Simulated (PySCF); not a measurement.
[The picture that belongs here is missing.]

Figure 1: CH₅F₃N, charge +1, SMILES `[NH4+].FC(F)F`. Non-covalent interaction surfaces between the fragments (reduced density gradient s = 0.6, coloured by sign(λ₂)ρ in a.u.). Fragment A: H4N(+1) (atoms 1–5); fragment B: CHF3.

Computed with PySCF, r2SCAN/6-311+G**, geometry: GFN2-xTB.

### Which interactions hold the two fragments together?

Bond critical points between the fragments: H5···F9, hydrogen bond, 2.22 Å, ρ = 0.012 a.u.; H3···F6, hydrogen bond, 2.22 Å, ρ = 0.012 a.u. The strongest appears blue-green.

### How strongly are they bound?

The counterpoise-corrected interaction energy of the frozen fragments is −9.6 kcal/mol without dispersion correction and −9.9 kcal/mol with D3(BJ).
